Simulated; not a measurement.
GaBSi2H4 at 2 levels of theory: results, times and hardware

GaBSi2H4 has 8 atoms, and is taken here as neutral and with spin multiplicity 1. A run at the r²SCAN-D4/def2-SVP level (102 basis functions) needed 1.9 s, on 1 thread of an Intel Xeon 6975P-C (Granite Rapids). Every run below took under ten seconds.

Neighbour distances: Ga–Si 2.76 to 2.77 Å, B–Si 1.92 Å, Si–H 1.49 Å, B–H 1.18 Å. No bond of normal length joins GaBSi2H3 and H, which come within 2.21 Å. Single points, run with an electronic-structure code. Each run used 1 thread of an Intel Xeon 6975P-C (Granite Rapids).

Method     Basis                     Energy (hartree)  HOMO–LUMO gap (eV)  Wall time  Notes
r²SCAN-D4  def2-SVP (102 functions)  −2530.43141       2.43                1.9 s      no search from other starts
HF         STO-3G (45 functions)     −2498.50087       –                   1.2 s

No ratio is drawn from the two times, since the runs differ in settings.

The r²SCAN-D4/def2-SVP run was launched with:
    dft run input.yaml --threads 1 --pin off --max-ram 2610MiB --events-out events.jsonl --progress --plain --runs-dir runs

Times are wall-clock times, each measured once on a shared host, where other jobs can slow it. The program was a development build of December 2026, and later builds may differ in speed. Unless noted, its times include a search for a lower state from other starts. Results belong to these settings; their convergence is not shown here.
